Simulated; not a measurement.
# C6H4O2S at 2 levels of theory: results, times and hardware

C6H4O2S (SMILES Oc1coc2ccsc12) has 13 atoms, and is taken here as neutral and with spin multiplicity 1. A run at the r²SCAN-D4/def2-SVP level (150 basis functions) took 2.6 s, on 4 threads of an Arm Neoverse V1. Every run below took under ten seconds.

Neighbour distances include: C–S 1.73 to 1.74 Å, C–O 1.34 to 1.36 Å, C–C 1.36 to 1.42 Å, O–H 0.96 Å. Single points, computed with an electronic-structure code. Each one ran with 4 threads of an Arm Neoverse V1.
- r²SCAN-D4 (def2-SVP, 150 functions; no search from other starts): 2.6 s; energy −779.00618 hartree
- HF (STO-3G, 53 functions): 0.26 s; energy −767.57659 hartree

No ratio is drawn from the two times, since the runs differ in settings.

The r²SCAN-D4/def2-SVP run was launched with `dft run input.yaml --threads 4 --pin off --max-ram 7830MiB --events-out events.jsonl --progress --plain --runs-dir runs`.

Times are wall-clock times, each measured once on a host shared with other jobs, which makes it rough. The times of the program are those of a development build of December 2026. Unless noted, its times include a search for a lower state from other starts. The results hold for the settings shown, and need not be converged.
